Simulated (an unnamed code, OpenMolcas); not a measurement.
# Timings for MoF6: CCSDT and more

MoF6 has 7 atoms, and is taken here with a charge of −1 and with spin multiplicity 2. A run at the CCSDT/STO-3G level (57 basis functions) took 1.9 min in the unnamed code, on 1 thread of an Arm Neoverse V1.

Neighbour distances: Mo–F 1.82 Å. Single points, computed with the unnamed code. Settings: STO-3G (57 functions); unrestricted. Hardware for each run: 1 thread of an Arm Neoverse V1.

| Method | Energy (hartree) | Correlation energy (hartree) | Wall time | Notes |
| --- | --- | --- | --- | --- |
| MP2 | −4524.57908 | −0.28084 | 26 s | 20 frozen orbitals |
| CCSD | −4524.57008 | −0.27184 | 28 s | 20 frozen orbitals |
| CCSD(T) | −4524.61242 | −0.31418 | 29 s | 20 frozen orbitals |
| CCSDT | −4524.60963 | −0.31129 | 1.9 min | 20 frozen orbitals |

No ratio to MP2 is drawn for CCSD, CCSD(T) or CCSDT, because of searches for a lower state. MP2 gives 89 % of the correlation energy of CCSD(T).

Another geometry was used too. Neighbour distances: Mo–F 1.74 Å. Single point, run with OpenMolcas 26.06. Settings: def2-TZVP (226 functions); unrestricted; RICD fitting; core potential. SVWN5 result: energy −663.94780 hartree.

The highest filled level lies above zero in at least one run, where the extra charge is then held only by the finite basis.

The CCSDT/STO-3G run was launched with `dft run job.yaml --threads 1 --pin off --max-ram 3480MiB --events-out events.jsonl --progress --plain --runs-dir runs`.

Times are wall-clock times, each measured once on a shared host, where other jobs can slow it. The times of the unnamed code are those of a development build of December 2026. Unless noted, its times include a search for a lower state from other starts. Results belong to these settings; their convergence is not shown here.
